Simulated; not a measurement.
# Sr2CuO3: results and run times by method

The system is a crystal of composition Sr2CuO3. A run at the HSE06 level (12 atoms, 8×4×4 k mesh) took 5.9 min, on 8 threads of an Intel Xeon 6975P-C (Granite Rapids). Every run below took under ten minutes.

Cell: 12 atoms, space group Immm, edges of 3.499, 7.828 and 6.875 Å, angles of 73.5°, 75.3° and 90°, 14.50 Å³ per atom. Single points with forces and stress, run with an electronic-structure code.

| Method | Basis | k mesh | Gap (eV) | Pressure (GPa) | Largest force (eV/Å) | Net moment (μB) | Wall time | Hardware | Notes |
| --- | --- | --- | --- | --- | --- | --- | --- | --- | --- |
| PBE | PAW, 420 eV | 8×4×4 | none | 2.6 | 0.182 | – | 19 s | 4 threads, Arm Neoverse V1 | no spin polarisation |
| PBEsol | PAW, 420 eV | 8×4×4 | none | −2.6 | 0.180 | – | 28 s | 2 threads, Arm Neoverse V2 | no spin polarisation |
| r²SCAN | PAW, 500 eV | 8×4×4 | none | −0.5 | 0.148 | – | 27 s | 4 threads, Arm Neoverse V2 | no spin polarisation |
| HF | PAW, 420 eV | 5×3×3 | 11.52 | 6.1 | 0.550 | 0.00 | 5.3 min | 8 threads, Arm Neoverse V2 | spin-polarised; also populations and fields on a grid |
| HSE06 | PAW, 420 eV | 8×4×4 | 1.48 | 0.4 | 0.176 | 2.00 | 5.9 min | 8 threads, Intel Xeon 6975P-C (Granite Rapids) | spin-polarised; total moment held; also populations and fields on a grid |

No ratio to PBE is drawn for r²SCAN or HSE06, since the runs differ in hardware and settings.

The starting cell is the same as above. Relaxations of cell and atoms, run with an electronic-structure code. Further output: populations and fields on a grid. Settings: an 8×4×4 k mesh; spin-polarised.

| Method | Basis | Relaxed volume (Å³/atom) | Gap (eV) | Wall time | Hardware |
| --- | --- | --- | --- | --- | --- |
| PBE | PAW, 420 eV | 14.87 | 0.36 | 72 s | 8 threads, Intel Xeon Platinum 8488C (Sapphire Rapids) |
| r²SCAN | PAW, 500 eV | 14.48 | 1.11 | 2.2 min | 4 threads, Intel Xeon 6975P-C (Granite Rapids) |

No cost ratio is given, since the runs differ in hardware and settings.

The HSE06 run was launched with `dft run input.yaml --threads 8 --pin off --max-ram 24576MiB --backend cpu --events-out ev --progress --plain --runs-dir out`.

Each time is the wall time of a single run on a host shared with other jobs, which makes it rough. The program was a development build of December 2026, and later builds may differ in speed. With spin, its times can include a search for a lower state. Gaps are read on the k mesh, which can miss the band edges. Some runs may not have reached the lowest state. Results belong to these settings; their convergence is not shown here.
